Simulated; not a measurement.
# Timings for In2I6: PBE, CCSD(T) and more

In2I6 has 8 atoms, and is taken here as neutral and with spin multiplicity 1. A run at the CCSD(T)/def2-SVP level (176 basis functions) needed 39 s, on 8 threads of an AMD EPYC 9R45 (Zen 5). Every run below took under a minute.

Neighbour distances: In–I 2.66 to 2.87 Å. Single points, computed with an electronic-structure code. Settings: core potential. Each one ran with 8 threads of an AMD EPYC 9R45 (Zen 5).

| Method | Basis | Energy (hartree) | Wall time | Notes |
| --- | --- | --- | --- | --- |
| LDA | def2-TZVPP | −2163.80001 | 1.8 s | also forces |
| PBE-D4 | def2-TZVPP | −2166.85083 | 2.3 s | also forces |
| B97M-V | def2-TZVPP | −2166.80718 | 8.5 s | also forces |
| r²SCAN-D4 | def2-TZVPP | −2167.75360 | 4.0 s | also forces |
| B3LYP-D4 | def2-TZVPP | −2167.62776 | 6.8 s | also forces |
| PBE0-D4 | def2-TZVPP | −2167.00780 | 6.8 s | also forces |
| ωB97M-V | def2-TZVPP | −2166.70315 | 15 s | also forces |
| B2PLYP | def2-TZVPP | −2165.47118 | 10 s |  |
| MP2 | def2-TZVPP | −2162.31424 | 8.8 s |  |
| CCSD(T) | def2-SVP (176 functions) | −2159.65469 | 39 s |  |

With matching settings and hardware, r²SCAN-D4/def2-TZVPP took about 1.7 times as long as PBE-D4/def2-TZVPP, and ωB97M-V/def2-TZVPP about 6.3 times. No ratio to PBE-D4/def2-TZVPP is drawn for B2PLYP/def2-TZVPP, MP2/def2-TZVPP or CCSD(T)/def2-SVP, since the runs differ in settings.

The CCSD(T)/def2-SVP run was launched with `dft run input.yaml --threads 8 --pin off --max-ram 18432MiB --backend cpu --events-out ev --progress --plain --runs-dir out`.

Each time is the wall time of a single run on a shared host, where other jobs can slow it. The program was a development build of December 2026, and later builds may differ in speed. Unless noted, its times include a search for a lower state from other starts. Results belong to these settings; their convergence is not shown here.
